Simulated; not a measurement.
# Timings for CH5GeNOSi: r²SCAN, CCSD(T) and more

CH5GeNOSi (SMILES N#C[SiH2][GeH2][OH]) has 10 atoms, and is taken here as neutral and with spin multiplicity 1. A run at the CCSD(T)/def2-SVP level (117 basis functions) needed 46 s, on 2 threads of an Intel Xeon at 2.5 GHz (Skylake/Cascade Lake).

Neighbour distances include: Ge–Si 2.40 Å, Ge–O 1.79 Å, Si–C 1.86 Å, C–N 1.17 Å. Single points, run with an electronic-structure code. Each one ran with 2 threads of an Intel Xeon at 2.5 GHz (Skylake/Cascade Lake).

| Method | Basis | Energy (hartree) | Correlation energy (hartree) | Wall time | Notes |
| --- | --- | --- | --- | --- | --- |
| MP2 | def2-TZVPP (253 functions) | −2535.45293 | −0.95895 | 33 s | 17 frozen orbitals |
| CCSD(T) | def2-SVP (117 functions) | −2534.76987 | −0.85428 | 46 s | 17 frozen orbitals |

No ratio is drawn from the two times, since the runs differ in settings.

Another geometry was used too. Neighbour distances include: Ge–Si 2.36 Å, Ge–O 1.75 Å, Si–C 1.87 Å, C–N 1.15 Å. Single point, computed with an electronic-structure code. Settings: def2-SVP (117 functions); no search from other starts. r²SCAN-D4 took 11 s on 2 threads of an Intel Xeon at 2.5 GHz (Skylake/Cascade Lake). Result: energy −2536.97562 hartree, HOMO–LUMO gap 5.49 eV.

The CCSD(T)/def2-SVP run was launched with `dft run input.yaml --threads 2 --pin off --max-ram 5220MiB --events-out events.jsonl --progress --plain --runs-dir runs`.

Each time is the wall time of a single run on a shared host, where other jobs can slow it. The program was a development build of December 2026, and later builds may differ in speed. Unless noted, its times include a search for a lower state from other starts. Results belong to these settings; their convergence is not shown here.
